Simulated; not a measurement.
# Timings for SiNH3F2: r²SCAN and r²SCANh

SiNH3F2 has 7 atoms, and is taken here as neutral and with spin multiplicity 1. A geometry optimisation at the r²SCANh/6-31G* level (70 basis functions) needed 27 s, on 2 threads of an Intel Xeon Platinum 8559C (Emerald Rapids). Every run below took under a minute.

Neighbour distances at the start: Si–F 1.61 Å, N–H 1.01 to 1.02 Å. No bond of normal length joins SiF2 and NH3, which come within 2.73 Å. Geometry optimisation, run with an electronic-structure code. Settings: 6-31G* (70 functions). r²SCANh took 27 s on 2 threads of an Intel Xeon Platinum 8559C (Emerald Rapids). Result: energy −545.65974 hartree, dipole 5.33 D.

Neighbour distances at the start: Si–F 1.64 Å, N–H 1.02 Å. No bond of normal length joins SiF2 and NH3, which come within 2.72 Å. Geometry optimisation, computed with an electronic-structure code. Settings: def2-SVP (75 functions); unrestricted. r²SCAN-D4 took 21 s on 2 threads of an Intel Xeon Platinum 8488C (Sapphire Rapids). Result: energy −545.40854 hartree, dipole 5.33 D.

The r²SCANh/6-31G* run was launched with `dft run input.yaml --threads 2 --pin off --max-ram 3072MiB --backend cpu --events-out ev --progress --plain --runs-dir out`.

Times are wall-clock times, each measured once on a shared host, where other jobs can slow it. The program was a development build of December 2026, and later builds may differ in speed. Unless noted, its times include a search for a lower state from other starts. Results belong to these settings; their convergence is not shown here.
